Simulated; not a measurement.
# Timings for Ga2Cl6: PBE and PBE0

Ga2Cl6 has 8 atoms, and is taken here with a charge of −1 and with spin multiplicity 2. A run at the PBE0-D4/def2-SVP level (172 basis functions) needed 11 s, on 4 threads of an Arm Neoverse V1, building on an earlier run. Every run below took under a minute.

Neighbour distances: Ga–Cl 2.20 to 2.57 Å. Single points, run with an electronic-structure code. Settings: def2-SVP (172 functions); unrestricted; no search from other starts; started from an earlier run. Each run used 4 threads of an Arm Neoverse V1.
- PBE-D4: 6.0 s; energy −6608.29801 hartree
- PBE0-D4: 11 s; energy −6608.61132 hartree

No cost ratio is given, because of a start from an earlier run.

The PBE0-D4 run was launched with `dft run in.yaml --threads 4 --pin off --events-out ev --progress --plain --max-ram 4787MiB`.

Each time is the wall time of a single run on a shared host, where other jobs can slow it. The times of the program are those of a development build of December 2026. The results hold for the settings shown, and need not be converged.
